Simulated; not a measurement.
# The cost of calculations on CCl5CoNO

CCl5CoNO has 9 atoms, and is taken here with a charge of −2 and with spin multiplicity 2. A run at the PBE0-D4/def2-TZVPD level (392 basis functions) needed 2.8 min, on 6 threads of an Intel Xeon at 2.5 GHz. Every run below took under five minutes.

Neighbour distances: Co–Cl 2.36 to 2.38 Å, Co–N 1.91 Å, C–O 1.24 Å, C–N 1.19 Å. Single points, run with an electronic-structure code. Settings: def2-TZVPD (392 functions); unrestricted; no search from other starts. Each one ran with 6 threads of an Intel Xeon at 2.5 GHz.
- PBE-D4 (started from an earlier run): 61 s; energy −3850.92253 hartree
- r²SCAN-D4 (started from an earlier run): 2.4 min; energy −3851.99841 hartree
- PBE0-D4: 2.8 min; energy −3851.02967 hartree

No ratio to PBE-D4 is drawn for r²SCAN-D4 or PBE0-D4, because of different settings or a start from an earlier run. The highest filled level lies above zero in at least one run, where the extra charge is then held only by the finite basis. ⟨S²⟩ of the unrestricted determinant reaches 1.32, against 0.75 for a pure spin state.

The PBE0-D4 run was launched with `dft run in.yaml --threads 6 --pin off --events-out ev --progress --plain --max-ram 7833MiB`.

Times are wall-clock times, each measured once on a shared host, where other jobs can slow it. The program was a development build of December 2026, and later builds may differ in speed. Results belong to these settings; their convergence is not shown here.
